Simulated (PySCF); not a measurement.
# What BLYP and ωB97X cost for SmN3H6

SmN3H6 has 10 atoms, and is taken here with a charge of −1 and with spin multiplicity 1. A run at the ωB97X level (103 basis functions) took 9.4 s in PySCF, on 2 threads of an AMD EPYC 7R43 (Zen 3), building on an earlier run. Every run below took under ten seconds.

Neighbour distances: Sm–N 2.44 Å, N–H 1.03 Å. Single points with forces, computed with PySCF 2.14.0. Settings: Sm lcecp-0-SVP with ECP52, N def2-SVP, H def2-SVP (103 functions); density fitting; 6 f electrons in the core, outside the multiplicity; started from an earlier run. Each one ran with 2 threads of an AMD EPYC 7R43 (Zen 3).

| Method | Energy (hartree) | HOMO–LUMO gap (eV) | Wall time |
| --- | --- | --- | --- |
| BLYP | −196.55258 | 1.87 | 9.0 s |
| ωB97X | −196.60450 | 7.34 | 9.4 s |

No cost ratio is given, because of a start from an earlier run. The highest filled level lies above zero in at least one run, where the extra charge is then held only by the finite basis.

The ωB97X run was launched with `OMP_NUM_THREADS=2 python run.py`.

Times are wall-clock times, each measured once on a shared host, where other jobs can slow it. Results belong to these settings; their convergence is not shown here.
